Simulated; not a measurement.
Timings for AgH2OBr: PBE, MP2 and more

AgH2OBr has 5 atoms, and is taken here with a charge of −1 and with spin multiplicity 2. A run at the MP2/def2-SVPD level (114 basis functions) took 11 s, on 1 thread of an Arm Neoverse V1. Every run below took under a minute.

Neighbour distances: Ag–Br 2.39 Å, Ag–O 2.23 Å, O–H 0.96 Å. Single points, computed with an electronic-structure code. Settings: def2-SVPD (114 functions); unrestricted; core potential. Hardware for each run: 1 thread of an Arm Neoverse V1.

Method  Energy (hartree)  Correlation energy (hartree)  Wall time  Notes
PBE     −2796.80941       –                             21 s
SVWN5   −2792.92913       –                             11 s
HF      −2794.22428       –                             14 s
MP2     −2795.04825       −0.82397                      11 s       10 frozen orbitals

No ratio to PBE is drawn for MP2, because of searches for a lower state. The highest filled level lies above zero in at least one run, where the extra charge is then held only by the finite basis.

The MP2 run was launched with:
    dft run run.yaml --threads 1 --pin off --max-ram 2610MiB --events-out events.jsonl --progress --plain --runs-dir runs

Each time is the wall time of a single run on a host shared with other jobs, which makes it rough. The times of the program are those of a development build of December 2026. Unless noted, its times include a search for a lower state from other starts. The results hold for the settings shown, and need not be converged.
